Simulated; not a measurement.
# The cost of calculations on CHBF

CHBF has 4 atoms, and is taken here with a charge of −1 and with spin multiplicity 1. A run at the B3LYP-D4/def2-TZVPPD level (131 basis functions) needed 14 s, on 2 threads of an AMD EPYC 9R45 (Zen 5). Every run below took under a minute.

Neighbour distances: B–F 1.31 Å, B–C 1.44 Å. No bond of normal length joins CBF and H, which come within 17.08 Å. Single points, computed with an electronic-structure code. Settings: def2-TZVPPD (131 functions). Each run used 2 threads of an AMD EPYC 9R45 (Zen 5).
- PBE-D4: 5.5 s; energy −163.07723 hartree
- r²SCAN-D4: 22 s; energy −163.16788 hartree
- B3LYP-D4: 14 s; energy −163.25661 hartree
- PBE0-D4: 10 s; energy −163.04680 hartree, HOMO–LUMO gap 0.19 eV
- ωB97M-V: 21 s; energy −163.14018 hartree

On like hardware and at like settings, r²SCAN-D4 took about 4.0 times as long as PBE-D4, and ωB97M-V about 3.8 times.

The B3LYP-D4 run was launched with `dft run in.yaml --threads 2 --pin off --events-out ev --progress --plain --max-ram 4352MiB`.

Times are wall-clock times, each measured once on a host shared with other jobs, which makes it rough. The times of the program are those of a development build of December 2026. Unless noted, its times include a search for a lower state from other starts. Results belong to these settings; their convergence is not shown here.
